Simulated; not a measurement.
Timings for AuH: PBE, CCSDT(Q) and more

AuH has 2 atoms, and is taken here as neutral and with spin multiplicity 5, which need not be its ground state. A run at the CCSDT(Q)/def2-TZVPP level (70 basis functions) finished in 53 s, on one NVIDIA H100 GPU and 2 threads of an AMD EPYC 7R13 (Zen 3).

Neighbour distances: Au–H 1.71 Å. Single points, computed with an electronic-structure code. Settings: def2-TZVPP (70 functions); core potential.

Method            Energy (hartree)  Correlation energy (hartree)  Wall time  Hardware                                            Notes
PBE               −135.97276        –                             9.0 s      1 thread, AMD EPYC 7R13 (Zen 3)                     unrestricted
r²SCAN            −136.00182        –                             18 s       1 thread, AMD EPYC 7R13 (Zen 3)                     unrestricted
HF                −135.05389        –                             2.4 s      1 thread, AMD EPYC 7R13 (Zen 3)                     unrestricted
B3LYP             −135.98858        –                             3.5 s      1 thread, AMD EPYC 7R13 (Zen 3)                     unrestricted
PBE0              −135.93496        –                             3.6 s      1 thread, AMD EPYC 7R13 (Zen 3)                     unrestricted
ωB97M-V           −135.83921        –                             13 s       1 thread, AMD EPYC 7R13 (Zen 3)                     unrestricted
B2PLYP            −135.72476        –                             11 s       1 thread, AMD EPYC 7R13 (Zen 3)                     4 frozen orbitals; unrestricted
RPA@PBE           −135.50095        −0.46663                      17 s       1 thread, AMD EPYC 7R13 (Zen 3)                     4 frozen orbitals; unrestricted
SC-NEVPT2(12,12)  −135.33510        –                             6.4 min    1 × NVIDIA H100 + 2 threads, AMD EPYC 7R13 (Zen 3)  frozen core; restricted open-shell
CCSD(T)           −135.36934        −0.31545                      31 s       1 thread, AMD EPYC 7R13 (Zen 3)                     4 frozen orbitals; unrestricted
CCSDT(Q)          −135.36935        −0.31545                      53 s       1 × NVIDIA H100 + 2 threads, AMD EPYC 7R13 (Zen 3)  4 frozen orbitals; unrestricted

No ratio to PBE is drawn for the higher levels, because of different hardware or settings or searches for a lower state.

The CCSDT(Q) run was launched with:
    dft run in.yaml --threads 2 --pin off --events-out ev --progress --plain --max-ram 16896MiB --backend cuda --devices 0, --max-vram 18GiB

Each time is the wall time of a single run on a host shared with other jobs, which makes it rough. Other jobs may have used the GPU too. The times of the program are those of a development build of December 2026. Unless noted, its times include a search for a lower state from other starts. The results hold for the settings shown, and need not be converged.
